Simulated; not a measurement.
Timings for AlBNH4Cl: HF and r²SCAN

AlBNH4Cl has 8 atoms, and is taken here as neutral and with spin multiplicity 1. A run at the r²SCAN-D4/def2-SVP level (84 basis functions) needed 1.8 s, on 2 threads of an Intel Xeon Platinum 8259CL (Cascade Lake). Every run below took under ten seconds.

Neighbour distances: Al–Cl 2.05 Å, B–N 1.37 Å, N–H 1.01 Å, B–H 1.17 to 1.18 Å. No bond of normal length joins AlCl and BNH4, which come within 2.75 Å. Single points, run with an electronic-structure code. Each run used 2 threads of an Intel Xeon Platinum 8259CL (Cascade Lake).

Method     Basis                    Energy (hartree)  HOMO–LUMO gap (eV)  Wall time  Notes
r²SCAN-D4  def2-SVP (84 functions)  −784.31513        3.81                1.8 s      no search from other starts
HF         STO-3G (32 functions)    −774.11691        –                   0.18 s

No ratio is drawn from the two times, since the runs differ in settings.

The r²SCAN-D4/def2-SVP run was launched with:
    dft run input.yaml --threads 2 --pin off --max-ram 4350MiB --events-out events.jsonl --progress --plain --runs-dir runs

Each time is the wall time of a single run on a host shared with other jobs, which makes it rough. The program was a development build of December 2026, and later builds may differ in speed. Unless noted, its times include a search for a lower state from other starts. The results hold for the settings shown, and need not be converged.
